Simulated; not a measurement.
# How long does r²SCAN take for CH9NSbSi?

CH9NSbSi (SMILES C[NH+]([SiH3])[SbH2]) has 13 atoms, and is taken here with a charge of +1 and with spin multiplicity 1. A run at the r²SCAN-D4/def2-SVP level (117 basis functions) needed 2.4 s, on 2 threads of an Arm Neoverse V2.

Neighbour distances include: Sb–N 2.23 Å, Si–N 1.85 Å, C–N 1.47 Å, Sb–H 1.69 to 1.70 Å. Single points, computed with an electronic-structure code. Hardware for each run: 2 threads of an Arm Neoverse V2.
- r²SCAN-D4 (def2-SVP, 117 functions; no search from other starts; core potential): 2.4 s; energy −627.60120 hartree
- HF (STO-3G, 55 functions): 0.38 s; energy −6633.24555 hartree

No cost ratio is given, since the runs differ in settings.

The r²SCAN-D4/def2-SVP run was launched with `dft run input.yaml --threads 2 --pin off --max-ram 4350MiB --events-out events.jsonl --progress --plain --runs-dir runs`.

Each time is the wall time of a single run on a shared host, where other jobs can slow it. The times of the program are those of a development build of December 2026. Unless noted, its times include a search for a lower state from other starts. Results belong to these settings; their convergence is not shown here.
